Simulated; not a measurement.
# The cost of calculations on Zr7SnO16

The system is a supercell of composition Zr7SnO16 with a charge of −1 per cell. A run at the HSE06 level (24 atoms, 1×1×1 shifted k mesh) finished in 31 s, on 8 threads of an Intel Xeon Platinum 8259CL (Cascade Lake), building on an earlier run. Every run below took under a minute.

Cell: 24 atoms, edges of 7.358 Å, angles of 121°, 121° and 88.2°, 11.55 Å³ per atom. Single points with forces, computed with an electronic-structure code. Settings: a 1×1×1 shifted k mesh; spin-polarised; total moment held. Hardware for each run: 8 threads of an Intel Xeon Platinum 8259CL (Cascade Lake).
- PBE (plane waves to 550 eV with PAW (an earlier set)): 4.6 s; gap 0.31 eV, largest force 0.005 eV/Å, net moment 1.00 μB
- r²SCAN (plane waves to 500 eV with PAW (an earlier set)): 6.8 s; gap 0.56 eV, largest force 0.122 eV/Å, net moment 1.00 μB
- HSE06 (plane waves to 420 eV with PAW (an earlier set); started from an earlier run; also populations, field gradients and analysis of states): 31 s; gap 1.31 eV, largest force 0.121 eV/Å, net moment 1.00 μB

No ratio to PBE is drawn for r²SCAN or HSE06, since the runs differ in settings. At one k point in this cell, the results of HSE06 may be off.

The HSE06 run was launched with `dft run input.yaml --threads 8 --pin off --max-ram 18841MiB --backend cpu --events-out ev --progress --plain --runs-dir out`.

Each time is the wall time of a single run on a host shared with other jobs, which makes it rough. The times of the program are those of a development build of December 2026. With spin, its times can include a search for a lower state. Gaps lie between the cell's highest filled and lowest empty level on the k mesh. The 1×1×1 mesh is coarse, and a denser one would cost more. The results hold for the settings shown, and need not be converged.
